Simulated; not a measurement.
What HF and r²SCAN cost for CH4SZn

CH4SZn has 7 atoms, and is taken here as neutral and with spin multiplicity 1. A run at the r²SCAN-D4/def2-SVP level (83 basis functions) needed 5.1 s, on 1 thread of an AMD EPYC (Zen 3). Every run below took under ten seconds.

Neighbour distances: Zn–C 2.00 Å, C–S 1.63 Å, Zn–H 1.50 Å, C–H 1.09 Å. No bond of normal length joins CH2SZn, H and H, which come within 0.81 Å. Single points, computed with an electronic-structure code. Each run used 1 thread of an AMD EPYC (Zen 3).

Method     Basis                    Energy (hartree)  Wall time  Notes
r²SCAN-D4  def2-SVP (83 functions)  −2217.51943       5.1 s      no search from other starts
HF         STO-3G (36 functions)    −2189.98430       6.3 s

No cost ratio is given, since the runs differ in settings. A busy host probably lengthened the run of HF/STO-3G.

The r²SCAN-D4/def2-SVP run was launched with:
    dft run input.yaml --threads 1 --pin off --max-ram 2610MiB --events-out events.jsonl --progress --plain --runs-dir runs

Times are wall-clock times, each measured once on a host shared with other jobs, which makes it rough. The program was a development build of December 2026, and later builds may differ in speed. Unless noted, its times include a search for a lower state from other starts. Results belong to these settings; their convergence is not shown here.
